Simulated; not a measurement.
# What HF and r²SCAN cost for C2H3AlN

C2H3AlN (SMILES [CH2]1[CH]2[N][Al]12) has 7 atoms, and is taken here as neutral and with spin multiplicity 2. A run at the r²SCAN-D4/def2-SVP level (75 basis functions) finished in 4.2 s, on 1 thread of an Arm Neoverse V2. Every run below took under ten seconds.

Neighbour distances include: Al–N 1.88 Å, Al–C 2.05 to 2.23 Å, C–N 1.27 Å, C–C 1.50 Å. Single points, computed with an electronic-structure code. Settings: unrestricted. Each run used 1 thread of an Arm Neoverse V2.

| Method | Basis | Energy (hartree) | Wall time | Notes |
| --- | --- | --- | --- | --- |
| r²SCAN-D4 | def2-SVP (75 functions) | −374.84630 | 4.2 s | no search from other starts |
| HF | STO-3G (27 functions) | −369.22933 | 0.26 s |  |

No ratio is drawn from the two times, since the runs differ in settings. ⟨S²⟩ of the unrestricted determinant reaches 0.97, against 0.75 for a pure spin state.

The r²SCAN-D4/def2-SVP run was launched with `dft run input.yaml --threads 1 --pin off --max-ram 2610MiB --events-out events.jsonl --progress --plain --runs-dir runs`.

Each time is the wall time of a single run on a shared host, where other jobs can slow it. The program was a development build of December 2026, and later builds may differ in speed. Unless noted, its times include a search for a lower state from other starts. Results belong to these settings; their convergence is not shown here.
